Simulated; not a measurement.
# How long does CCSD(T) take for C2H4BF?

C2H4BF has 8 atoms, and is taken here as neutral and with spin multiplicity 1. A run at the CCSD(T)/def2-TZVPP level (180 basis functions) finished in 50 s, on 2 threads of an Arm Neoverse V1. Every run below took under a minute.

Neighbour distances include: C–F 1.44 Å, B–F 1.63 Å, B–C 1.45 Å, C–H 1.09 Å. Single points, computed with an electronic-structure code. Settings: def2-TZVPP (180 functions). Each run used 2 threads of an Arm Neoverse V1.
- PBE-D4: 2.5 s; energy −202.88613 hartree
- r²SCAN-D4: 3.2 s; energy −203.01963 hartree
- B3LYP-D4: 2.3 s; energy −203.15571 hartree
- PBE0-D4: 2.3 s; energy −202.89968 hartree, HOMO–LUMO gap 3.06 eV
- ωB97M-V: 8.5 s; energy −203.06199 hartree
- CCSD(T) (4 frozen orbitals): 50 s; energy −202.74766 hartree, correlation energy −0.71646 hartree

On like hardware and at like settings, r²SCAN-D4 took about 1.3 times as long as PBE-D4, ωB97M-V about 3.4 times and CCSD(T) about 20 times.

The CCSD(T) run was launched with `dft run in.yaml --threads 2 --pin off --events-out ev --progress --plain --max-ram 4352MiB`.

Each time is the wall time of a single run on a host shared with other jobs, which makes it rough. The program was a development build of December 2026, and later builds may differ in speed. Unless noted, its times include a search for a lower state from other starts. The results hold for the settings shown, and need not be converged.
